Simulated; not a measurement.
# AlSiH2ClF at 2 levels of theory: results, times and hardware

AlSiH2ClF has 6 atoms, and is taken here as neutral and with spin multiplicity 2. A run at the r²SCAN-D4/def2-SVP level (78 basis functions) needed 4.5 s, on 1 thread of an Intel Xeon 6975P-C (Granite Rapids). Every run below took under ten seconds.

Neighbour distances: Al–Cl 2.08 Å, Al–Si 2.38 Å, Al–F 1.68 Å. No bond of normal length joins AlSiClF, H and H, which come within 0.81 Å. Single points, computed with an electronic-structure code. Settings: unrestricted. Hardware for each run: 1 thread of an Intel Xeon 6975P-C (Granite Rapids).

| Method | Basis | Energy (hartree) | Wall time | Notes |
| --- | --- | --- | --- | --- |
| r²SCAN-D4 | def2-SVP (78 functions) | −1092.66769 | 4.5 s | no search from other starts |
| HF | STO-3G (34 functions) | −1078.38097 | 0.76 s |  |

No cost ratio is given, since the runs differ in settings. ⟨S²⟩ of the unrestricted determinant reaches 0.94, against 0.75 for a pure spin state.

The r²SCAN-D4/def2-SVP run was launched with `dft run input.yaml --threads 1 --pin off --max-ram 2610MiB --events-out events.jsonl --progress --plain --runs-dir runs`.

Times are wall-clock times, each measured once on a shared host, where other jobs can slow it. The program was a development build of December 2026, and later builds may differ in speed. Unless noted, its times include a search for a lower state from other starts. Results belong to these settings; their convergence is not shown here.
